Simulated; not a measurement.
# How long does HSE06 take for MnSi48C47?

The system is a supercell of composition MnSi48C47. A run at the HSE06 level (96 atoms, 1×1×1 shifted k mesh) finished in 39 s, on one NVIDIA GB200 GPU and 8 threads of an Arm Neoverse V2. Every run below took under a minute.

Cell: 96 atoms, edges of 9.234, 10.663 and 10.076 Å, angles of 90°, 10.33 Å³ per atom. Single point with forces, populations and analysis of states, run with an electronic-structure code. Settings: plane waves to 420 eV with PAW; a 1×1×1 shifted k mesh; spin-polarised; symmetry off. HSE06 took 39 s on one NVIDIA GB200 GPU and 8 threads of an Arm Neoverse V2. Result: largest force 0.379 eV/Å.

At one k point in this cell, the results of HSE06 may be off.

Starting cell: 96 atoms, edges of 9.234, 10.663 and 10.076 Å, angles of 90°, 10.33 Å³ per atom. Its atoms' positions may differ from those above. Relaxation of the atoms, run with an electronic-structure code. Further output: populations. Settings: plane waves to 420 eV with PAW; a 1×1×1 shifted k mesh; spin-polarised; symmetry off. PBEsol took 8.7 s on one NVIDIA GB200 GPU and 8 threads of an Arm Neoverse V2. Result: gap 0.44 eV, net moment 1.00 μB.

The HSE06 run was launched with `dft run in.yaml --threads 8 --pin off --max-ram 118750MiB --runs-dir r --events-out ev --progress --plain --backend cuda --devices 0, --max-vram 170GiB`.

Times are wall-clock times, each measured once on a shared host, where other jobs can slow it. Other jobs may have used the GPU too. The times of the program are those of a development build of December 2026. With spin, its times can include a search for a lower state. Gaps lie between the cell's highest filled and lowest empty level on the k mesh. The results hold for the settings shown, and need not be converged.
